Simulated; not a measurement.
# Timings for C3H8LiSi: HF and r²SCAN

C3H8LiSi has 13 atoms, and is taken here with a charge of +1 and with spin multiplicity 1. A run at the r²SCAN-D4/def2-SVP level (109 basis functions) finished in 4.2 s, on 2 threads of an Arm Neoverse N1. Every run below took under ten seconds.

Neighbour distances include: Si–C 1.90 Å, C–C 1.50 to 1.53 Å, Li–C 2.35 to 2.45 Å, Si–H 1.45 to 1.55 Å. Single points, run with an electronic-structure code. Each run used 2 threads of an Arm Neoverse N1.

| Method | Basis | Energy (hartree) | Wall time | Notes |
| --- | --- | --- | --- | --- |
| r²SCAN-D4 | def2-SVP (109 functions) | −415.61848 | 4.2 s | no search from other starts |
| HF | STO-3G (37 functions) | −409.64085 | 0.30 s |  |

No ratio is drawn from the two times, since the runs differ in settings.

The r²SCAN-D4/def2-SVP run was launched with `dft run input.yaml --threads 2 --pin off --max-ram 4350MiB --events-out events.jsonl --progress --plain --runs-dir runs`.

Each time is the wall time of a single run on a shared host, where other jobs can slow it. The times of the program are those of a development build of December 2026. Unless noted, its times include a search for a lower state from other starts. The results hold for the settings shown, and need not be converged.
